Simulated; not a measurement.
What r²SCAN and CCSD(T) cost for C2BN

C2BN (SMILES B#C[N+]#[C-]) has 4 atoms, and is taken here as neutral and with spin multiplicity 3, which need not be its ground state. A run at the CCSD(T)/def2-TZVPP level (124 basis functions) took 17 s, on 2 threads of an Arm Neoverse V1. Every run below took under a minute.

Neighbour distances: C–N 1.19 to 1.28 Å, B–C 1.35 Å. Single point, run with an electronic-structure code. Settings: def2-TZVPP (124 functions); unrestricted. CCSD(T) (4 frozen orbitals) took 17 s on 2 threads of an Arm Neoverse V1. Result: energy −155.26601 hartree, correlation energy −0.54845 hartree.

⟨S²⟩ of the unrestricted determinant reaches 2.19, against 2.00 for a pure spin state.

Another geometry was used too. Neighbour distances: C–N 1.17 to 1.30 Å, B–C 1.32 Å. Single point, computed with an electronic-structure code. Settings: def2-SVP (56 functions); unrestricted; no search from other starts. r²SCAN-D4 took 2.2 s on 2 threads of an Arm Neoverse V1. Result: energy −155.34566 hartree.

The CCSD(T)/def2-TZVPP run was launched with:
    dft run input.yaml --threads 2 --pin off --max-ram 4350MiB --events-out events.jsonl --progress --plain --runs-dir runs

Each time is the wall time of a single run on a host shared with other jobs, which makes it rough. The times of the program are those of a development build of December 2026. Unless noted, its times include a search for a lower state from other starts. The results hold for the settings shown, and need not be converged.
